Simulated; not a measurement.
# Timings for GeSi2H: PBE, CCSDT(Q) and more

GeSi2H has 4 atoms, and is taken here with a charge of +1 and with spin multiplicity 3, which need not be its ground state. A run at the CCSDT(Q)/cc-pVDZ level (68 basis functions) took 3.9 min, on 1 thread of an Arm Neoverse V2.

Neighbour distances: Ge–Si 2.31 Å, Si–Si 2.17 Å, Si–H 1.65 to 1.77 Å. Single points, run with an electronic-structure code. Settings: cc-pVDZ (68 functions); unrestricted. Each run used 1 thread of an Arm Neoverse V2.

| Method | Energy (hartree) | Correlation energy (hartree) | Wall time | Notes |
| --- | --- | --- | --- | --- |
| PBE | −2655.55556 | – | 11 s |  |
| B97M-V | −2655.62176 | – | 35 s |  |
| r²SCAN | −2656.08631 | – | 28 s |  |
| HF | −2653.41563 | – | 14 s |  |
| B3LYP | −2656.24012 | – | 14 s |  |
| PBE0 | −2655.65301 | – | 10 s |  |
| ωB97M-V | −2656.00636 | – | 37 s |  |
| B2PLYP | −2655.48801 | – | 11 s | 24 frozen orbitals |
| RPA@PBE | −2653.78903 | −0.41449 | 16 s | 24 frozen orbitals |
| CCSD(T) | −2653.67287 | −0.25724 | 67 s | 24 frozen orbitals |
| CCSDT(Q) | −2653.67618 | −0.26055 | 3.9 min | 24 frozen orbitals |

No ratio to PBE is drawn for the higher levels, because of searches for a lower state. CCSDT(Q) lies 3.31 millihartree below CCSD(T).

The CCSDT(Q) run was launched with `dft run in.yaml --threads 1 --pin off --events-out ev --progress --plain --max-ram 2393MiB`.

Each time is the wall time of a single run on a host shared with other jobs, which makes it rough. The program was a development build of December 2026, and later builds may differ in speed. Unless noted, its times include a search for a lower state from other starts. Results belong to these settings; their convergence is not shown here.
